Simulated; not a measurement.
# C4H9BeCl: results and run times by method

C4H9BeCl has 15 atoms, and is taken here as neutral and with spin multiplicity 1. A run at the r²SCAN-D4/def2-SVP level (128 basis functions) finished in 3.3 s, on 2 threads of an Arm Neoverse V1.

Neighbour distances include: C–Cl 1.82 Å, Be–Cl 1.97 Å, C–C 1.52 to 1.53 Å, Be–C 1.71 Å. Single points, run with an electronic-structure code. Hardware for each run: 2 threads of an Arm Neoverse V1.
- r²SCAN-D4 (def2-SVP, 128 functions; no search from other starts): 3.3 s; energy −632.35263 hartree
- HF (STO-3G, 43 functions): 0.24 s; energy −623.89194 hartree

No ratio is drawn from the two times, since the runs differ in settings.

The r²SCAN-D4/def2-SVP run was launched with `dft run input.yaml --threads 2 --pin off --max-ram 4350MiB --events-out events.jsonl --progress --plain --runs-dir runs`.

Times are wall-clock times, each measured once on a shared host, where other jobs can slow it. The times of the program are those of a development build of December 2026. Unless noted, its times include a search for a lower state from other starts. Results belong to these settings; their convergence is not shown here.
